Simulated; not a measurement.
# Timings for C2H4NSi: PBE, CCSD(T) and more

C2H4NSi has 8 atoms, and is taken here with a charge of −1 and with spin multiplicity 1. A run at the CCSD(T)/def2-TZVPPD level (227 basis functions) took 96 s, on 2 threads of an Arm Neoverse V2. Every run below took under five minutes.

Neighbour distances include: Si–N 1.86 Å, Si–C 1.88 Å, C–N 1.45 to 1.52 Å, C–C 1.47 Å. Single points, run with an electronic-structure code. Settings: def2-TZVPPD (227 functions). Hardware for each run: 2 threads of an Arm Neoverse V2.
- PBE-D4: 2.8 s; energy −422.55702 hartree
- r²SCAN-D4: 6.0 s; energy −422.75791 hartree
- B3LYP-D4: 3.6 s; energy −422.89353 hartree
- PBE0-D4: 3.6 s; energy −422.58773 hartree, HOMO–LUMO gap 4.66 eV
- ωB97M-V: 12 s; energy −422.78795 hartree
- CCSD(T) (8 frozen orbitals): 96 s; energy −422.13645 hartree, correlation energy −0.73350 hartree

At the same numerical settings on the same kind of machine, r²SCAN-D4 took about 2.2 times as long as PBE-D4, ωB97M-V about 4.2 times and CCSD(T) about 35 times.

The CCSD(T) run was launched with `dft run in.yaml --threads 2 --pin off --events-out ev --progress --plain --max-ram 4352MiB`.

Times are wall-clock times, each measured once on a host shared with other jobs, which makes it rough. The program was a development build of December 2026, and later builds may differ in speed. Unless noted, its times include a search for a lower state from other starts. The results hold for the settings shown, and need not be converged.
